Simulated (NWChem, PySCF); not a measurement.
# The cost of calculations on CH4BNO

CH4BNO (SMILES [BH2-]NC=O) has 8 atoms, and is taken here with a charge of −1 and with spin multiplicity 2. A run at the PBE0/def2-SVP level (76 basis functions) finished in 63 s in NWChem, on 1 thread of an Intel Xeon Platinum 8375C (Ice Lake).

Neighbour distances include: C–O 1.27 Å, C–N 1.38 Å, B–N 1.42 Å, N–H 1.01 Å. Single points with forces, run with NWChem 7.3.0. Settings: def2-SVP (76 functions); unrestricted. Hardware for each run: 1 thread of an Intel Xeon Platinum 8375C (Ice Lake).
- HF: 21 s; energy −194.01106 hartree
- PBE0: 63 s; energy −194.96744 hartree

No cost ratio is given, since the runs differ in settings. The highest filled level lies above zero in at least one run, where the extra charge is then held only by the finite basis.

The geometry is the same as above. Single point, run with PySCF 2.14.0. Settings: def2-SVP (76 functions); unrestricted; r²SCAN. Result: energy −195.08776 hartree.

The highest filled level lies above zero in at least one run, where the extra charge is then held only by the finite basis.

The PBE0 run was launched with `nwchem nw.nw > nw.out`.

Times are wall-clock times, each measured once on a shared host, where other jobs can slow it. The results hold for the settings shown, and need not be converged.
